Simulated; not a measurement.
# How long does CCSD(T) take for Sc3N3?

Sc3N3 has 6 atoms, and is taken here as neutral and with spin multiplicity 3, which need not be its ground state. A run at the CCSD(T)/def2-SVP level (135 basis functions) took 2.4 min, on 4 threads of an Arm Neoverse V2, building on an earlier run.

Neighbour distances: Sc–Sc 2.93 to 3.31 Å, Sc–N 1.85 to 2.14 Å. Single points, run with an electronic-structure code. Settings: unrestricted; no search from other starts. Each one ran with 4 threads of an Arm Neoverse V2.

| Method | Basis | Energy (hartree) | Correlation energy (hartree) | Wall time | Notes |
| --- | --- | --- | --- | --- | --- |
| PBE-D4 | def2-TZVP (228 functions) | −2445.69583 | – | 8.5 s | started from an earlier run |
| r²SCAN-D4 | def2-TZVP (228 functions) | −2446.33080 | – | 42 s | started from an earlier run |
| HF | STO-3G (69 functions) | −2417.76799 | – | 0.95 s |  |
| B3LYP-D4 | def2-TZVP (228 functions) | −2446.54766 | – | 31 s | started from an earlier run |
| PBE0-D4 | def2-TZVP (228 functions) | −2445.73227 | – | 34 s | started from an earlier run |
| B2PLYP | def2-TZVP (228 functions) | −2445.88003 | – | 29 s | 18 frozen orbitals; started from an earlier run |
| MP2 | def2-TZVP (228 functions) | −2444.17683 | −1.48129 | 15 s | 18 frozen orbitals; started from an earlier run |
| CCSD(T) | def2-SVP (135 functions) | −2443.45143 | −1.24970 | 2.4 min | 18 frozen orbitals; started from an earlier run |

No ratio to PBE-D4/def2-TZVP is drawn for the higher levels, because of different settings or a start from an earlier run. ⟨S²⟩ of the unrestricted determinant reaches 3.04, against 2.00 for a pure spin state. The T1 diagnostic reaches 0.047, so coupled cluster is less dependable here than usual.

The CCSD(T)/def2-SVP run was launched with `dft run in.yaml --threads 4 --pin off --events-out ev --progress --plain --max-ram 4787MiB`.

Each time is the wall time of a single run on a shared host, where other jobs can slow it. The program was a development build of December 2026, and later builds may differ in speed. The results hold for the settings shown, and need not be converged.
